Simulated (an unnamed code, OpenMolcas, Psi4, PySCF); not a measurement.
# MoOCl4 at 22 levels of theory: results, times and hardware

MoOCl4 (SMILES [O]=[Mo]([Cl])([Cl])([Cl])[Cl]) has 6 atoms, and is taken here as neutral and with spin multiplicity 1. A run at the CCSD(T)/def2-TZVPP level (255 basis functions) needed 3.0 min in the unnamed code, on 4 threads of an Intel Xeon Platinum 8488C (Sapphire Rapids).

Neighbour distances: Mo–Cl 2.28 Å, Mo–O 1.64 Å. Single points, computed with the unnamed code. Settings: core potential. Each one ran with 4 threads of an Intel Xeon Platinum 8488C (Sapphire Rapids).

| Method | Basis | Energy (hartree) | Correlation energy (hartree) | HOMO–LUMO gap (eV) | Dipole (D) | Wall time | Notes |
| --- | --- | --- | --- | --- | --- | --- | --- |
| LDA | def2-TZVPP (255 functions) | −1978.00137 | – | 1.44 | – | 1.4 s |  |
| revPBE-D4 | def2-TZVPP (255 functions) | −1984.28915 | – | 1.51 | – | 1.7 s |  |
| B97M-V | def2-TZVPP (255 functions) | −1984.06227 | – | 1.80 | – | 5.5 s |  |
| r²SCAN-D4 | def2-TZVPP (255 functions) | −1984.45142 | – | 1.71 | 0.21 | 3.5 s | also forces |
| HSE06-D4 | def2-TZVPP (255 functions) | −1983.81584 | – | 2.53 | – | 3.5 s |  |
| PBE0-D4 | def2-TZVPP (255 functions) | −1983.84964 | – | 3.29 | – | 5.0 s |  |
| ωB97X-V | def2-TZVPP (255 functions) | −1984.17553 | – | 7.50 | – | 6.5 s |  |
| PBE-QIDH | def2-TZVPP (255 functions) | −1983.43779 | – | – | – | 6.5 s | 21 frozen orbitals |
| MP2 | def2-QZVPP (418 functions) | −1982.43029 | −1.77979 | – | – | 18 s | 21 frozen orbitals |
| RPA@PBE | def2-TZVPP (255 functions) | −1982.87566 | −2.39572 | – | – | 8.5 s | 21 frozen orbitals |
| CCSD(T) | def2-TZVPP (255 functions) | −1982.28101 | −1.69271 | – | – | 3.0 min | 21 frozen orbitals |

With matching settings and hardware, PBE-QIDH/def2-TZVPP took about 4.7 times as long as LDA/def2-TZVPP, RPA@PBE/def2-TZVPP about 6.1 times and CCSD(T)/def2-TZVPP about 130 times. No ratio to LDA/def2-TZVPP is drawn for r²SCAN-D4/def2-TZVPP or MP2/def2-QZVPP, since the runs differ in settings.

Another geometry was used too. Neighbour distances: Mo–Cl 2.23 to 2.37 Å, Mo–O 1.67 Å. Single points, computed with Psi4 1.11. Settings: def2-SVP (117 functions); core potential.

| Method | Energy (hartree) | Correlation energy (hartree) | HOMO–LUMO gap (eV) | Dipole (D) | Hardware | Notes |
| --- | --- | --- | --- | --- | --- | --- |
| PBE | −1983.00161 | – | 2.32 | 0.76 | 1 thread, Intel Xeon Platinum 8259CL (Cascade Lake) |  |
| TPSS | −1983.88747 | – | 2.41 | 0.87 | 1 thread, AMD EPYC 7R43 (Zen 3) | also forces |
| HF | −1979.79390 | – | 10.01 | 1.34 | 1 thread, Intel Xeon Platinum 8259CL (Cascade Lake) |  |
| ωB97M-V | −1983.55366 | – | 8.10 | 1.19 | 1 thread, AMD EPYC 7R43 (Zen 3) |  |
| DSD-PBEP86 | −1982.07369 | – | – | – | 1 thread, Intel Xeon Platinum 8259CL (Cascade Lake) | 21 frozen orbitals; density fitting for correlation |
| MP2 | −1981.01448 | −1.22057 | – | – | 1 thread, Intel Xeon Platinum 8259CL (Cascade Lake) | 21 frozen orbitals |
| MP3 | −1980.89761 | −1.10371 | – | – | 1 thread, Intel Xeon Platinum 8259CL (Cascade Lake) | 21 frozen orbitals |
| CCSD | −1980.95603 | −1.16213 | – | – | 1 thread, Intel Xeon Platinum 8259CL (Cascade Lake) | 21 frozen orbitals |

MP2 gives 105 % of the correlation energy of CCSD.

Neighbour distances: Mo–Cl 2.28 Å, Mo–O 1.64 Å. Single points, run with PySCF 2.14.0. Settings: density fitting; core potential. Hardware for each run: 2 threads of an AMD EPYC (Zen 3).

| Method | Basis | Energy (hartree) | Correlation energy (hartree) | HOMO–LUMO gap (eV) | Dipole (D) | Notes |
| --- | --- | --- | --- | --- | --- | --- |
| PBE-D4 | def2-TZVPP (255 functions) | −1983.78926 | – | 1.49 | 0.22 |  |
| r²SCAN-D4 | def2-TZVPP (255 functions) | −1984.45174 | – | 1.71 | 0.21 |  |
| ωB97M-V | def2-TZVPP (255 functions) | −1984.32256 | – | 7.37 | 0.06 |  |
| PBE-QIDH | def2-TZVPP (255 functions) | −1983.43770 | – | – | – | 21 frozen orbitals |
| MP2 | def2-QZVPP (418 functions) | −1982.42966 | −1.77937 | – | – | 21 frozen orbitals |
| CCSD(T) | def2-SVP (117 functions) | −1981.03970 | −1.21867 | – | – | 21 frozen orbitals |

Neighbour distances: Mo–Cl 2.23 to 2.37 Å, Mo–O 1.67 Å. Single points, run with OpenMolcas 26.06. Settings: def2-SVP (117 functions); core potential. Each one ran with 1 thread of an AMD EPYC 7R43 (Zen 3).

| Method | Energy (hartree) | Correlation energy (hartree) | HOMO–LUMO gap (eV) | Dipole (D) | Notes |
| --- | --- | --- | --- | --- | --- |
| PBE | −1983.00160 | – | 2.32 | 0.76 | also forces |
| r²SCAN | −1983.68009 | – | 2.53 | 0.93 | also forces |
| HF | −1979.79390 | – | 10.01 | 1.34 | also forces |
| B3LYP | −1983.83608 | – | 3.69 | 0.86 | also forces |
| B2PLYP | −1982.99132 | – | – | – | 21 frozen orbitals |
| MP2 | −1981.01448 | −1.22057 | – | – | 21 frozen orbitals |

The CCSD(T)/def2-TZVPP run was launched with `dft run in.yaml --threads 4 --pin off --events-out ev --progress --plain --max-ram 11315MiB`.

Each time is the wall time of a single run on a shared host, where other jobs can slow it. The times of the unnamed code are those of a development build of December 2026. Unless noted, its times include a search for a lower state from other starts. Results belong to these settings; their convergence is not shown here.
